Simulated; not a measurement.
# The cost of calculations on LiHSO

LiHSO has 4 atoms, and is taken here as neutral and with spin multiplicity 1. A run at the CCSD(T)/def2-TZVPP level (106 basis functions) needed 2.5 s, on 2 threads of an Arm Neoverse V2. Every run below took under ten seconds.

Neighbour distances: S–O 1.79 Å, Li–S 2.14 Å, Li–O 1.82 Å, O–H 0.96 Å. Single points, run with an electronic-structure code. Settings: def2-TZVPP (106 functions). Hardware for each run: 2 threads of an Arm Neoverse V2.
- PBE-D4: 0.60 s; energy −481.33223 hartree
- r²SCAN-D4: 1.2 s; energy −481.53078 hartree
- B3LYP-D4: 0.70 s; energy −481.63166 hartree
- PBE0-D4: 0.70 s; energy −481.36323 hartree, HOMO–LUMO gap 4.29 eV
- ωB97M-V: 2.8 s; energy −481.55295 hartree
- CCSD(T) (6 frozen orbitals): 2.5 s; energy −480.98437 hartree, correlation energy −0.49909 hartree

At the same numerical settings on the same kind of machine, ωB97M-V took about 2.2 times as long as r²SCAN-D4, and CCSD(T) about 2.0 times. No ratio to r²SCAN-D4 is drawn for B3LYP-D4 or PBE0-D4, because of a very short run.

The CCSD(T) run was launched with `dft run in.yaml --threads 2 --pin off --events-out ev --progress --plain --max-ram 4352MiB`.

Each time is the wall time of a single run on a shared host, where other jobs can slow it. The program was a development build of December 2026, and later builds may differ in speed. Unless noted, its times include a search for a lower state from other starts. The results hold for the settings shown, and need not be converged.
